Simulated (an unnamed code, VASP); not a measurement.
# AlSbTe4 at 2 levels of theory: results, times and hardware

The system is a crystal of composition AlSbTe4. A relaxation of cell and atoms at the r²SCAN+rVV10 level (6 atoms, 4×4×6 k mesh) took 50 min in VASP, with 1 MPI rank on an Intel Xeon.

Starting cell: 6 atoms, space group Cmmm, edges of 6.589, 6.589 and 4.394 Å, angles of 90°, 90° and 90.4°, 31.79 Å³ per atom. Relaxation of cell and atoms, computed with VASP 6.6.1. Settings: plane waves to 550 eV with PAW (Al, Sb, Te); a 4×4×6 k mesh; no spin polarisation. r²SCAN+rVV10 took 50 min with 1 MPI rank on an Intel Xeon. Result: relaxed volume 32.21 Å³/atom, no gap.

The time of r²SCAN+rVV10 includes a first relaxation with PBE, which took 6.9 min.

Starting cell: 6 atoms, space group P1, edges of 6.573, 6.588 and 4.367 Å, angles of 89.7°, 90.2° and 89.9°, 31.51 Å³ per atom. Relaxation of cell and atoms, run with the unnamed code. Settings: plane waves to 420 eV with PAW; a 4×4×4 k mesh; no spin polarisation; PBEsol. Result: relaxed volume 29.74 Å³/atom, no gap.

Each step of the r²SCAN+rVV10 run was launched with `mpirun -np 1 vasp_std > vasp.out`.

Times are wall-clock times, each measured once on a shared host, where other jobs can slow it. The unnamed code was a development build of December 2026. Results belong to these settings; their convergence is not shown here.
